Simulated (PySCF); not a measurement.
# Timings for C7H12BF: ωB97X-D and PBE0

C7H12BF (SMILES C=CC1BCC(F)C1C) has 21 atoms, and is taken here as neutral and with spin multiplicity 1. An NMR calculation at the PBE0/pcSseg-1 level (213 basis functions) needed 81 s in PySCF, on 1 thread of an Arm Neoverse N1. Every run below took under five minutes.

Neighbour distances include: C–F 1.39 Å, C–C 1.34 to 1.54 Å, B–C 1.57 to 1.58 Å, C–H 1.09 to 1.11 Å. NMR calculations, computed with PySCF 2.14.0 (with in-house routines). Settings: pcSseg-1 (213 functions); density fitting. Each run used 1 thread of an Arm Neoverse N1.
- PBE0 (continuum solvent, dichloromethane): 81 s; mean C shielding 110.7 ppm, mean H shielding 27.91 ppm, HOMO–LUMO gap 6.26 eV
- ωB97X-D: 95 s; mean C shielding 111.3 ppm, mean H shielding 28.15 ppm, HOMO–LUMO gap 9.92 eV

No ratio is drawn from the two times, since the runs differ in settings.

Times are wall-clock times, each measured once on a host shared with other jobs, which makes it rough. The results hold for the settings shown, and need not be converged.
